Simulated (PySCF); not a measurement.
C3H5GaO2 at 4 levels of theory: results, times and hardware

C3H5GaO2 (SMILES C1=C[O][GaH2-][O+]=C1) has 11 atoms, and is taken here as neutral and with spin multiplicity 1. An NMR calculation at the B3LYP/pcSseg-1 level (151 basis functions) finished in 13 s in PySCF, on 1 thread of an Arm Neoverse V2. Every run below took under a minute.

Neighbour distances include: Ga–O 1.96 Å, C–O 1.26 Å, C–C 1.40 Å, Ga–H 1.56 Å. NMR calculations, run with PySCF 2.14.0 (with in-house routines). Settings: pcSseg-1 (151 functions); density fitting.

Method  Mean C shielding (ppm)  Mean H shielding (ppm)  HOMO–LUMO gap (eV)  Wall time  Hardware
B97-D   25.7                    25.22                   3.26                18 s       1 thread, Arm Neoverse V2
PBE     22.0                    24.92                   3.19                18 s       1 thread, Arm Neoverse V2
B3LYP   17.2                    25.21                   4.79                13 s       1 thread, Arm Neoverse V2
PBE0    22.7                    25.05                   5.20                16 s       1 thread, Arm Neoverse V1

At the same numerical settings on the same kind of machine, B3LYP took about 0.72 times as long as PBE. A ratio under one can come from fewer iterations or a quieter host. No ratio to PBE is drawn for PBE0, since the runs differ in hardware.

Times are wall-clock times, each measured once on a host shared with other jobs, which makes it rough. Results belong to these settings; their convergence is not shown here.
